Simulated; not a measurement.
# Timings for Al2N6H12: PBE, CCSD(T) and more

Al2N6H12 has 20 atoms, and is taken here as neutral and with spin multiplicity 1. A run at the CCSD(T)/def2-TZVPP level finished in 19 s, on one NVIDIA H100 GPU and 4 threads of an AMD EPYC 7R13 (Zen 3). Every run below took under a minute.

Neighbour distances: Al–Al 2.84 Å, Al–N 1.80 to 1.96 Å, N–H 1.01 to 1.02 Å. Single points, run with an electronic-structure code. Settings: def2-TZVPP. Hardware for each run: one NVIDIA H100 GPU and 4 threads of an AMD EPYC 7R13 (Zen 3).

| Method | Energy (hartree) | Dipole (D) | Wall time | Notes |
| --- | --- | --- | --- | --- |
| PBE-D4 | −820.40935 | 0.01 | 2.3 s | also forces |
| r²SCAN-D4 | −820.85502 | 0.02 | 2.2 s | also forces |
| B3LYP-D4 | −821.16588 | 0.02 | 2.0 s | also forces |
| PBE0-D4 | −820.47961 | 0.02 | 2.1 s | also forces |
| ωB97M-V | −820.92253 | 0.02 | 3.1 s | also forces |
| B2PLYP | −820.59328 | – | 2.5 s |  |
| MP2 | −819.47578 | – | 2.2 s |  |
| CCSD(T) | −819.58462 | – | 19 s |  |

No ratio to PBE-D4 is drawn for the higher levels, because of different settings or a GPU on a shared host.

Each time is the wall time of a single run on a host shared with other jobs, which makes it rough. Other jobs may have used the GPU too. The program was a development build of December 2026, and later builds may differ in speed. Unless noted, its times include a search for a lower state from other starts. Results belong to these settings; their convergence is not shown here.
